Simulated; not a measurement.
# Timings for Na2H: B3LYP and PBE0

Na2H has 3 atoms, and is taken here as neutral and with spin multiplicity 2. A run at the PBE0-D4/aug-cc-pVTZ level (123 basis functions) needed 28 s, on 1 thread of an Arm Neoverse N1.

Neighbour distances: Na–H 1.58 Å. No bond of normal length joins NaH and Na, which come within 3.58 Å. Single point with forces, computed with an electronic-structure code. Settings: def2-SVPD (44 functions); unrestricted. B3LYP-D4 took 3.2 s on 1 thread of an Intel Xeon Platinum 8259CL (Cascade Lake). Result: energy −325.03626 hartree, dipole 6.94 D.

Another geometry was used too. Neighbour distances: Na–H 2.25 Å. No bond of normal length joins NaH and Na, which come within 2.55 Å. Single point with forces, run with an electronic-structure code. Settings: aug-cc-pVTZ (123 functions); unrestricted. PBE0-D4 took 28 s on 1 thread of an Arm Neoverse N1. Result: energy −324.94869 hartree, dipole 1.96 D.

The PBE0-D4/aug-cc-pVTZ run was launched with `dft run input.yaml --threads 1 --pin off --max-ram 2560MiB --backend cpu --events-out ev --progress --plain --runs-dir out`.

Each time is the wall time of a single run on a host shared with other jobs, which makes it rough. The times of the program are those of a development build of December 2026. Unless noted, its times include a search for a lower state from other starts. The results hold for the settings shown, and need not be converged.
